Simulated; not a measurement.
# Timings for BH3O3F2: PBE, CCSD(T) and more

BH3O3F2 has 9 atoms, and is taken here as neutral and with spin multiplicity 1. A run at the CCSD(T)/def2-TZVPP level (228 basis functions) finished in 81 s, on 8 threads of an Arm Neoverse V2.

Neighbour distances: O–O 1.42 Å, B–F 1.33 to 1.34 Å, B–O 1.35 Å, O–H 0.96 to 0.97 Å. No bond of normal length joins BHOF2 and H2O2, which come within 2.09 Å. The geometry need not be a minimum. Single points, computed with an electronic-structure code. Hardware for each run: 8 threads of an Arm Neoverse V2.

| Method | Basis | Energy (hartree) | Correlation energy (hartree) | HOMO–LUMO gap (eV) | Wall time | Notes |
| --- | --- | --- | --- | --- | --- | --- |
| LDA | def2-TZVPP (228 functions) | −449.15301 | – | – | 0.50 s |  |
| PBE-D4 | def2-TZVPP (228 functions) | −451.84712 | – | – | 0.80 s |  |
| B97M-V | def2-TZVPP (228 functions) | −452.17248 | – | – | 2.9 s |  |
| r²SCAN-D4 | def2-TZVPP (228 functions) | −452.10005 | – | – | 1.5 s |  |
| HF | STO-3G (33 functions) | −443.81011 | – | – | 0.10 s |  |
| B3LYP-D4 | def2-TZVPP (228 functions) | −452.31796 | – | – | 1.0 s |  |
| PBE0-D4 | def2-TZVPP (228 functions) | −451.84299 | – | 9.01 | 1.0 s |  |
| ωB97M-V | def2-TZVPP (228 functions) | −452.18541 | – | – | 2.9 s |  |
| B2PLYP | def2-TZVPP (228 functions) | −452.03507 | – | – | 2.1 s | 6 frozen orbitals |
| MP2 | def2-QZVPP (432 functions) | −451.64494 | −1.44087 | – | 7.5 s | 6 frozen orbitals |
| RPA@PBE | def2-TZVPP (228 functions) | −452.11281 | −2.00007 | – | 2.0 s | 6 frozen orbitals |
| CCSD(T) | def2-TZVPP (228 functions) | −451.56585 | −1.38207 | – | 81 s | 6 frozen orbitals |

At the same numerical settings on the same kind of machine, B2PLYP/def2-TZVPP took about 0.73 times as long as B97M-V/def2-TZVPP, RPA@PBE/def2-TZVPP about 0.72 times and CCSD(T)/def2-TZVPP about 28 times. A ratio under one can come from fewer iterations or a quieter host. No ratio to B97M-V/def2-TZVPP is drawn for MP2/def2-QZVPP, since the runs differ in settings.

The CCSD(T)/def2-TZVPP run was launched with `dft run in.yaml --threads 8 --pin off --events-out ev --progress --plain --max-ram 19148MiB`.

Each time is the wall time of a single run on a host shared with other jobs, which makes it rough. The program was a development build of December 2026, and later builds may differ in speed. Unless noted, its times include a search for a lower state from other starts. Results belong to these settings; their convergence is not shown here.
